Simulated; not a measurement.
# How long does r²SCAN take for Si2H2O2F?

Si2H2O2F (SMILES O=[SiH]O[SiH+]F) has 7 atoms, and is taken here with a charge of +1 and with spin multiplicity 1. A run at the r²SCAN-D4/def2-SVP level (88 basis functions) finished in 4.5 s, on 1 thread of an Arm Neoverse N1.

Neighbour distances: Si–F 1.56 Å, Si–O 1.49 to 1.76 Å, Si–H 1.43 to 1.44 Å. Single points, run with an electronic-structure code. Hardware for each run: 1 thread of an Arm Neoverse N1.

| Method | Basis | Energy (hartree) | HOMO–LUMO gap (eV) | Wall time | Notes |
| --- | --- | --- | --- | --- | --- |
| r²SCAN-D4 | def2-SVP (88 functions) | −829.72371 | 3.51 | 4.5 s | no search from other starts |
| HF | STO-3G (35 functions) | −817.87915 | – | 0.40 s |  |

No cost ratio is given, since the runs differ in settings.

The r²SCAN-D4/def2-SVP run was launched with `dft run input.yaml --threads 1 --pin off --max-ram 2610MiB --events-out events.jsonl --progress --plain --runs-dir runs`.

Each time is the wall time of a single run on a shared host, where other jobs can slow it. The times of the program are those of a development build of December 2026. Unless noted, its times include a search for a lower state from other starts. The results hold for the settings shown, and need not be converged.
